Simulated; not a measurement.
# What LDA and CCSD(T) cost for C3H9NS

C3H9NS (SMILES CSCCN) has 14 atoms, and is taken here as neutral and with spin multiplicity 1. A run at the CCSD(T)/def2-TZVPP level (292 basis functions) finished in 4.2 min, on 4 threads of an Arm Neoverse V2. Every run below took under five minutes.

Neighbour distances include: C–S 1.80 Å, C–N 1.45 Å, C–C 1.53 Å, N–H 1.01 Å. Single points, run with an electronic-structure code. Each one ran with 4 threads of an Arm Neoverse V2.

| Method | Basis | Energy (hartree) | Correlation energy (hartree) | HOMO–LUMO gap (eV) | Dipole (D) | Wall time | Notes |
| --- | --- | --- | --- | --- | --- | --- | --- |
| LDA | def2-TZVPP (292 functions) | −569.79872 | – | 5.12 | – | 1.5 s |  |
| BLYP-D4 | def2-TZVPP (292 functions) | −572.68161 | – | 5.10 | – | 2.5 s |  |
| B97M-V | def2-TZVPP (292 functions) | −572.64763 | – | 5.73 | – | 11 s |  |
| r²SCAN-D4 | def2-TZVPP (292 functions) | −572.62398 | – | 5.79 | 1.30 | 5.5 s | also forces |
| BHLYP-D4 | def2-TZVPP (292 functions) | −572.65285 | – | 9.15 | – | 3.4 s |  |
| HSE06-D4 | def2-TZVPP (292 functions) | −572.39741 | – | 6.55 | – | 3.7 s |  |
| PBE0-D4 | def2-TZVPP (292 functions) | −572.41600 | – | 7.33 | – | 3.4 s |  |
| PBE-QIDH | def2-TZVPP (292 functions) | −572.29916 | – | – | – | 7.0 s | 9 frozen orbitals |
| MP2 | def2-QZVPP (568 functions) | −571.90258 | −0.98815 | – | – | 27 s | 9 frozen orbitals |
| RPA@PBE | def2-TZVPP (292 functions) | −572.38071 | −1.53867 | – | – | 7.0 s | 9 frozen orbitals |
| CCSD(T) | def2-TZVPP (292 functions) | −571.91372 | −1.01912 | – | – | 4.2 min | 9 frozen orbitals |

With matching settings and hardware, PBE-QIDH/def2-TZVPP took about 4.7 times as long as LDA/def2-TZVPP, RPA@PBE/def2-TZVPP about 4.7 times and CCSD(T)/def2-TZVPP about 170 times. No ratio to LDA/def2-TZVPP is drawn for r²SCAN-D4/def2-TZVPP or MP2/def2-QZVPP, since the runs differ in settings.

The CCSD(T)/def2-TZVPP run was launched with `dft run in.yaml --threads 4 --pin off --events-out ev --progress --plain --max-ram 10444MiB`.

Times are wall-clock times, each measured once on a shared host, where other jobs can slow it. The program was a development build of December 2026, and later builds may differ in speed. Unless noted, its times include a search for a lower state from other starts. The results hold for the settings shown, and need not be converged.
